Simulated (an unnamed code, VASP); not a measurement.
# Timings for ScCd3: PBE and r²SCAN

The system is a crystal of composition ScCd3. A run at the r²SCAN level (4 atoms, 6×6×6 k mesh) needed 1.7 min in VASP, with 1 MPI rank on an AMD EPYC 7R13 (Zen 3).

Starting cell: 4 atoms, space group Pm-3m, edges of 5.851 Å, angles of 90°, 50.07 Å³ per atom. Relaxation of cell and atoms, run with the unnamed code. Settings: plane waves to 420 eV with PAW; an 8×8×8 k mesh; no spin polarisation. PBE result: relaxed volume 50.77 Å³/atom, no gap.

Another cell: 4 atoms, space group Pm-3m, edges of 4.234 Å, angles of 90°, 18.98 Å³ per atom. Single point, run with VASP 6.6.1. Settings: plane waves to 550 eV with PAW (Cd, Sc_sv); a 6×6×6 k mesh; no spin polarisation. r²SCAN took 1.7 min with 1 MPI rank on an AMD EPYC 7R13 (Zen 3). Result: no gap, pressure 11.5 GPa.

The time of r²SCAN includes a first step with PBE, which took 23 s.

Each step of the r²SCAN run was launched with `mpirun -np 1 vasp_std > vasp.out`.

Times are wall-clock times, each measured once on a shared host, where other jobs can slow it. Results belong to these settings; their convergence is not shown here.
